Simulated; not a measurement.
# Timings for Si2Se4: PBE, PBE0 and more

Si2Se4 has 6 atoms, and is taken here with a charge of −1 and with spin multiplicity 2. A run at the PBE0-D4/def2-SVP level (164 basis functions) needed 14 s, on 4 threads of an Arm Neoverse V2. Every run below took under a minute.

Neighbour distances: Si–Se 2.07 to 2.28 Å. Single points, computed with an electronic-structure code. Settings: def2-SVP (164 functions); unrestricted; no search from other starts. Each one ran with 4 threads of an Arm Neoverse V2.
- PBE-D4 (started from an earlier run): 5.5 s; energy −10182.36909 hartree
- r²SCAN-D4 (started from an earlier run): 41 s; energy −10184.02409 hartree
- PBE0-D4: 14 s; energy −10182.72008 hartree

No ratio to PBE-D4 is drawn for r²SCAN-D4 or PBE0-D4, because of different settings or a start from an earlier run. The highest filled level lies above zero in at least one run, where the extra charge is then held only by the finite basis.

The PBE0-D4 run was launched with `dft run in.yaml --threads 4 --pin off --events-out ev --progress --plain --max-ram 4787MiB`.

Times are wall-clock times, each measured once on a shared host, where other jobs can slow it. The program was a development build of December 2026, and later builds may differ in speed. Results belong to these settings; their convergence is not shown here.
